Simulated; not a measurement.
# What PBE and HSE06 cost for CaAs2F12

The system is a crystal of composition CaAs2F12. A run at the HSE06 level (15 atoms, 4×4×2 k mesh) took 63 s, on one NVIDIA H100 GPU and 2 threads of an AMD EPYC 7R13 (Zen 3).

Cell: 15 atoms, space group P-4m2, edges of 5.282, 5.282 and 7.471 Å, angles of 90°, 13.89 Å³ per atom. Single points with forces, stress and bands on a path, computed with an electronic-structure code. Settings: no spin polarisation. Each one ran with one NVIDIA H100 GPU and 2 threads of an AMD EPYC 7R13 (Zen 3).

| Method | Basis | k mesh | Gap (eV) | Pressure (GPa) | Largest force (eV/Å) | Wall time | Notes |
| --- | --- | --- | --- | --- | --- | --- | --- |
| PBE | PAW, 420 eV | 6×6×4 | 5.52 | 6.2 | 0.786 | 11 s |  |
| r²SCAN | PAW, 500 eV | 6×6×4 | 6.39 | 0.8 | 0.022 | 12 s | also fields on a grid |
| HSE06 | PAW, 420 eV | 4×4×2 | 8.00 | 0.5 | 0.337 | 63 s |  |
| PBE0 | PAW, 420 eV | 4×4×2 | 8.78 | 0.6 | 0.329 | 97 s |  |

No ratio to PBE is drawn for r²SCAN, HSE06 or PBE0, since the runs differ in settings.

Starting cell: 15 atoms, space group P-4m2, edges of 5.425, 5.425 and 7.643 Å, angles of 90°, 15.00 Å³ per atom. Relaxation of cell and atoms, computed with an electronic-structure code. Further output: fields on a grid. Settings: plane waves to 500 eV with PAW; a 4×4×4 k mesh; no spin polarisation. r²SCAN+rVV10 took 36 s on one NVIDIA H100 GPU and 2 threads of an AMD EPYC 7R13 (Zen 3). Result: relaxed volume 13.89 Å³/atom, gap 6.35 eV.

Each time is the wall time of a single run on a shared host, where other jobs can slow it. Other jobs may have used the GPU too. The times of the program are those of a development build of December 2026. Gaps are read on the k mesh, which can miss the band edges. Results belong to these settings; their convergence is not shown here.
